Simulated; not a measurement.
What PBE and r²SCAN cost for F

The system is a periodic cell of composition F. A run at the r²SCAN level (8 atoms, 6×4×4 k mesh) needed 29 s, on 4 threads of an Arm Neoverse V2, building on an earlier run. Every run below took under a minute.

Cell: 8 atoms, space group P-1, edges of 3.540, 6.324 and 6.472 Å, angles of 91.5°, 91.5° and 92.4°, 18.08 Å³ per atom. Single points, computed with an electronic-structure code. Settings: a 6×4×4 k mesh; no spin polarisation. Each one ran with 4 threads of an Arm Neoverse V2.

Method      Basis        Gap (eV)  Pressure (GPa)  Wall time  Notes
PBE-D3(BJ)  PAW, 420 eV  3.16      0.0             2.8 s      also forces and stress
r²SCAN      PAW, 500 eV  4.05      –               29 s       started from an earlier run; also bands on a path

No ratio is drawn from the two times, since the runs differ in settings.

The r²SCAN run was launched with:
    dft run input.yaml --threads 4 --pin off --max-ram 8192MiB --backend cpu --events-out ev --progress --plain --runs-dir out

Times are wall-clock times, each measured once on a shared host, where other jobs can slow it. The times of the program are those of a development build of December 2026. Gaps are read on the k mesh, which can miss the band edges. Results belong to these settings; their convergence is not shown here.
